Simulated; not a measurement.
# How long does PBE0 take for C2H3CuOSe?

C2H3CuOSe has 8 atoms, and is taken here with a charge of +1 and with spin multiplicity 2. A run at the PBE0-D4/def2-TZVP level (204 basis functions) needed 8.0 s, on 4 threads of an Arm Neoverse V2. Every run below took under ten seconds.

Neighbour distances include: Cu–Se 2.24 Å, C–Se 1.98 Å, Cu–C 1.79 Å, C–O 1.14 Å. Single points, computed with an electronic-structure code. Settings: def2-TZVP (204 functions); unrestricted; no search from other starts. Each one ran with 4 threads of an Arm Neoverse V2.

| Method | Energy (hartree) | Wall time | Notes |
| --- | --- | --- | --- |
| PBE-D4 | −4194.37877 | 3.9 s | started from an earlier run |
| r²SCAN-D4 | −4195.04715 | 9.5 s | started from an earlier run |
| PBE0-D4 | −4194.44464 | 8.0 s |  |

No ratio to PBE-D4 is drawn for r²SCAN-D4 or PBE0-D4, because of different settings or a start from an earlier run.

The PBE0-D4 run was launched with `dft run in.yaml --threads 4 --pin off --events-out ev --progress --plain --max-ram 4787MiB`.

Times are wall-clock times, each measured once on a shared host, where other jobs can slow it. The program was a development build of December 2026, and later builds may differ in speed. The results hold for the settings shown, and need not be converged.
